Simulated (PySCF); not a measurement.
# How long does ωB97X take for HoB2H8?

HoB2H8 has 11 atoms, and is taken here with a charge of +1 and with spin multiplicity 1. A run at the ωB97X level (101 basis functions) took 6.5 s in PySCF, on 2 threads of an Arm Neoverse V1, building on an earlier run.

Neighbour distances: Ho–B 2.35 Å, Ho–H 2.13 to 2.21 Å, B–H 1.20 to 1.27 Å. Single points with forces, run with PySCF 2.14.0. Settings: Ho lcecp-1-SVP with ECP56, B def2-SVP, H def2-SVP (101 functions); density fitting; 10 f electrons in the core, outside the multiplicity; started from an earlier run. Each run used 2 threads of an Arm Neoverse V1.

| Method | Energy (hartree) | HOMO–LUMO gap (eV) | Wall time |
| --- | --- | --- | --- |
| BLYP | −91.79466 | 3.95 | 5.7 s |
| ωB97X | −91.87806 | 10.87 | 6.5 s |

No ratio is drawn from the two times, because of a start from an earlier run.

The ωB97X run was launched with `OMP_NUM_THREADS=2 python run.py`.

Times are wall-clock times, each measured once on a shared host, where other jobs can slow it. The results hold for the settings shown, and need not be converged.
